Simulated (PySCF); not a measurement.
# The cost of calculations on C6H9F3LuN3

C6H9F3LuN3 has 22 atoms, and is taken here as neutral and with spin multiplicity 1. A run at the CAM-B3LYP level (246 basis functions) needed 42 s in PySCF, on 4 threads of an Arm Neoverse V2, building on an earlier run. Every run below took under a minute.

Neighbour distances include: Lu–F 2.01 Å, Lu–N 2.58 Å, C–N 1.16 Å, C–C 1.46 Å. Single points with forces, run with PySCF 2.14.0. Settings: Lu lcecp-1-SVP with ECP60, F def2-SVP, N def2-SVP, C def2-SVP, H def2-SVP (246 functions); density fitting; 14 f electrons in the core, outside the multiplicity; started from an earlier run. Each run used 4 threads of an Arm Neoverse V2.
- PBE: 26 s; energy −736.81436 hartree, HOMO–LUMO gap 4.92 eV, dipole 11.14 D
- r²SCAN: 44 s; energy −737.24462 hartree, HOMO–LUMO gap 5.57 eV, dipole 11.43 D
- CAM-B3LYP: 42 s; energy −737.29316 hartree, HOMO–LUMO gap 10.59 eV, dipole 11.66 D
- TPSSh: 49 s; energy −737.59694 hartree, HOMO–LUMO gap 6.34 eV, dipole 11.38 D

No ratio to PBE is drawn for r²SCAN, CAM-B3LYP or TPSSh, because of a start from an earlier run.

The CAM-B3LYP run was launched with `OMP_NUM_THREADS=4 python run.py`.

Each time is the wall time of a single run on a host shared with other jobs, which makes it rough. The results hold for the settings shown, and need not be converged.
